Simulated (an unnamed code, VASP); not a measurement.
# How long does G₀W₀@HSE06 take for CaCl2?

The system is a crystal of composition CaCl2. A run at the G₀W₀@HSE06 level (6 atoms, 2×2×4 k mesh) needed 44 s in the unnamed code, on one NVIDIA H100 GPU and 2 threads of an AMD EPYC 7R13 (Zen 3).

Cell: 6 atoms, space group P4_2/mnm, edges of 6.405, 6.405 and 4.184 Å, angles of 90°, 28.61 Å³ per atom. Single points, computed with the unnamed code. Settings: no spin polarisation.

| Method | Basis | k mesh | Gap (eV) | Pressure (GPa) | Largest force (eV/Å) | Wall time | Hardware | Notes |
| --- | --- | --- | --- | --- | --- | --- | --- | --- |
| PBE | all-electron LAPW | 2×2×4 | 5.34 | 0.6 | 0.011 | 3.3 s | 4 threads, Intel Xeon Platinum 8259CL (Cascade Lake) | also forces and stress |
| r²SCAN | PAW, 500 eV | 4×4×6 | 5.92 | −0.2 | 0.003 | 5.8 s | 2 threads, AMD EPYC 7R13 (Zen 3) | also forces, stress and bands on a path |
| HSE06 | PAW, 420 eV | 4×4×4 | 6.87 | 0.3 | 0.022 | 43 s | 1 × NVIDIA H100 + 2 threads, AMD EPYC 7R13 (Zen 3) | also forces, stress and bands on a path |
| PBE0 | PAW, 420 eV | 4×4×4 | 7.61 | 0.2 | 0.024 | 61 s | 1 × NVIDIA H100 + 2 threads, AMD EPYC 7R13 (Zen 3) | also forces, stress and bands on a path |
| G₀W₀@HSE06 | PAW, 420 eV | 2×2×4 | 8.52 | – | – | 44 s | 1 × NVIDIA H100 + 2 threads, AMD EPYC 7R13 (Zen 3) | 389 empty bands; screening to 100 eV; contour deformation |
| G₀W₀@PBEsol | PAW, 420 eV | 2×2×4 | 8.07 | – | – | 30 s | 1 × NVIDIA H100 + 2 threads, AMD EPYC 7R13 (Zen 3) | 864 empty bands; screening to 170 eV; contour deformation |

No ratio to PBE is drawn for the higher levels, since the runs differ in hardware and settings. The 8.52 eV of G₀W₀@HSE06 is a quasiparticle gap; its starting point has 6.87 eV.

The starting cell is the same as above. Relaxations of cell and atoms, run with VASP 6.6.1. Settings: plane waves to 600 eV with PAW (Ca_sv, Cl); a 3×3×5 k mesh; no spin polarisation. Each one ran with 1 MPI rank on an AMD EPYC 7R43 (Zen 3).

| Method | Relaxed volume (Å³/atom) | Gap (eV) |
| --- | --- | --- |
| PBE | 29.23 | 5.34 |
| r²SCAN | 28.61 | 5.95 |

The cell relaxes to 28.61 Å³ per atom with r²SCAN, against 29.23 with PBE.

The r²SCAN (VASP) run was launched with `mpirun -np 1 vasp_std > vasp.out`.

Each time is the wall time of a single run on a host shared with other jobs, which makes it rough. Other jobs may have used the GPU too. The times of the unnamed code are those of a development build of December 2026. Gaps are read on the k mesh, which can miss the band edges. Results belong to these settings; their convergence is not shown here.
